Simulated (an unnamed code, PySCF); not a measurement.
# How long does PBE0 take for C5H7BrO?

C5H7BrO (SMILES C=CCCC(=O)Br) has 14 atoms, and is taken here as neutral and with spin multiplicity 1. An NMR calculation at the PBE0/pcSseg-1 level (178 basis functions) took 57 s in PySCF, on 1 thread of an Arm Neoverse N1.

Neighbour distances: C–Br 1.99 Å, C–O 1.18 Å, C–C 1.32 to 1.53 Å, C–H 1.08 to 1.09 Å. Single points, computed with the unnamed code. Each run used 4 threads of an Arm Neoverse V1.
- r²SCAN-D4 (def2-SVP, 151 functions; no search from other starts): energy −2843.43551 hartree
- HF (STO-3G, 55 functions): energy −2809.56056 hartree

Neighbour distances: C–Br 1.99 Å, C–O 1.18 Å, C–C 1.32 to 1.53 Å, C–H 1.08 to 1.09 Å. NMR calculation with field gradients and fields on a grid, run with PySCF 2.14.0 (with in-house routines). Settings: pcSseg-1 (178 functions); density fitting. PBE0 took 57 s on 1 thread of an Arm Neoverse N1. Result: mean C shielding 76.7 ppm, mean H shielding 27.68 ppm, HOMO–LUMO gap 6.74 eV.

The r²SCAN-D4/def2-SVP run was launched with `dft run input.yaml --threads 4 --pin off --max-ram 7830MiB --events-out events.jsonl --progress --plain --runs-dir runs`.

Times are wall-clock times, each measured once on a host shared with other jobs, which makes it rough. The unnamed code was a development build of December 2026. The results hold for the settings shown, and need not be converged.
